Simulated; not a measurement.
# How long does r²SCAN take for PdInGaSe2?

The system is a crystal of composition PdInGaSe2. A run at the r²SCAN level (5 atoms, 12×12×4 k mesh) needed 63 s, on 1 thread of an Intel Xeon at 2.7 GHz.

Cell: 5 atoms, space group P3m1, edges of 4.100, 4.100 and 7.786 Å, angles of 90°, 90° and 120°, 22.67 Å³ per atom. Single points with forces and stress, run with an electronic-structure code. Settings: a 12×12×4 k mesh; no spin polarisation. Each one ran with 1 thread of an Intel Xeon at 2.7 GHz.

| Method | Basis | Gap (eV) | Pressure (GPa) | Largest force (eV/Å) | Wall time | Notes |
| --- | --- | --- | --- | --- | --- | --- |
| PBE | PAW, 420 eV | none | 0.0 | 0.005 | 2.5 min | also bands on a path, DOS, Bader charges, populations and fields on a grid |
| r²SCAN | PAW, 500 eV | none | −2.0 | 0.191 | 63 s |  |

No cost ratio is given, since the runs differ in settings.

The r²SCAN run was launched with `dft run input.yaml --threads 1 --pin off --max-ram 2560MiB --backend cpu --events-out ev --progress --plain --runs-dir out`.

Each time is the wall time of a single run on a host shared with other jobs, which makes it rough. The program was a development build of December 2026, and later builds may differ in speed. The results hold for the settings shown, and need not be converged.
